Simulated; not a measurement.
# Mg4Se5 at 3 levels of theory: results, times and hardware

Mg4Se5 has 9 atoms, and is taken here with a charge of −1 and with spin multiplicity 2. A run at the PBE0-D4/def2-SVP level (232 basis functions) finished in 22 s, on 4 threads of an Arm Neoverse V1, building on an earlier run. Every run below took under a minute.

Neighbour distances: Se–Se 2.44 Å, Mg–Se 2.49 to 3.02 Å, Mg–Mg 3.08 to 3.31 Å. Single points, computed with an electronic-structure code. Settings: def2-SVP (232 functions); unrestricted; no search from other starts; started from an earlier run. Each one ran with 4 threads of an Arm Neoverse V1.

| Method | Energy (hartree) | Wall time | Notes |
| --- | --- | --- | --- |
| PBE-D4 | −12804.63041 | 18 s | also forces |
| r²SCAN-D4 | −12806.79970 | 45 s |  |
| PBE0-D4 | −12805.08992 | 22 s |  |

No ratio to PBE-D4 is drawn for r²SCAN-D4 or PBE0-D4, since the runs differ in settings.

The PBE0-D4 run was launched with `dft run in.yaml --threads 4 --pin off --events-out ev --progress --plain --max-ram 6963MiB`.

Each time is the wall time of a single run on a shared host, where other jobs can slow it. The program was a development build of December 2026, and later builds may differ in speed. The results hold for the settings shown, and need not be converged.
